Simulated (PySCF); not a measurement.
# C5H5N5S: results and run times by method

C5H5N5S (SMILES Nc1ncnc2[nH]c(=S)[nH]c12) has 16 atoms, and is taken here as neutral and with spin multiplicity 1. An NMR calculation at the B3LYP/pcSseg-1 level (219 basis functions) needed 50 s in PySCF, on 1 thread of an AMD EPYC 9R14 (Zen 4). Every run below took under five minutes.

Neighbour distances include: C–S 1.63 Å, C–N 1.32 to 1.38 Å, C–C 1.40 to 1.41 Å, N–H 1.00 to 1.01 Å. NMR calculations, computed with PySCF 2.14.0 (with in-house routines). Settings: pcSseg-1 (219 functions); density fitting. Each run used 1 thread of an AMD EPYC 9R14 (Zen 4).
- PBE: 81 s; mean C shielding 37.7 ppm, mean H shielding 25.47 ppm, HOMO–LUMO gap 3.33 eV
- B3LYP: 50 s; mean C shielding 31.2 ppm, mean H shielding 25.56 ppm, HOMO–LUMO gap 4.72 eV
- PBE0: 57 s; mean C shielding 37.4 ppm, mean H shielding 25.35 ppm, HOMO–LUMO gap 5.10 eV

No ratio to PBE is drawn for B3LYP or PBE0, because of possibly different loads on the hosts. A busy host probably lengthened the runs of PBE, B3LYP and PBE0.

Each time is the wall time of a single run on a host shared with other jobs, which makes it rough. The results hold for the settings shown, and need not be converged.
